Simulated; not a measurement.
# Si3H8OF2: results and run times by method

Si3H8OF2 has 14 atoms, and is taken here as neutral and with spin multiplicity 1. A geometry optimisation at the B3LYP-D4/def2-SVP level (136 basis functions) finished in 30 s, on 4 threads of an Intel Xeon 6975P-C (Granite Rapids).

Neighbour distances at the start include: Si–Si 2.34 Å, Si–F 1.61 to 1.62 Å, Si–O 1.64 to 1.68 Å, Si–H 1.49 Å. No bond of normal length joins Si3H6OF2 and H2, which come within 2.13 Å. Geometry optimisation, run with an electronic-structure code. Settings: def2-SVP (136 functions). B3LYP-D4 took 30 s on 4 threads of an Intel Xeon 6975P-C (Granite Rapids). Result: energy −1147.95968 hartree, dipole 1.70 D.

Neighbour distances at the start include: Si–Si 2.26 Å, Si–F 1.63 Å, Si–O 1.65 to 1.69 Å, Si–H 1.49 to 1.50 Å. No bond of normal length joins Si3H6OF2 and H2, which come within 2.24 Å. Geometry optimisation, computed with an electronic-structure code. Settings: 6-31G* (118 functions). revPBE took 32 s on 4 threads of an Arm Neoverse V2. Result: energy −1148.02334 hartree, dipole 1.22 D.

The B3LYP-D4/def2-SVP run was launched with `dft run input.yaml --threads 4 --pin off --max-ram 5120MiB --backend cpu --events-out ev --progress --plain --runs-dir out`.

Times are wall-clock times, each measured once on a host shared with other jobs, which makes it rough. The program was a development build of December 2026, and later builds may differ in speed. Unless noted, its times include a search for a lower state from other starts. The results hold for the settings shown, and need not be converged.
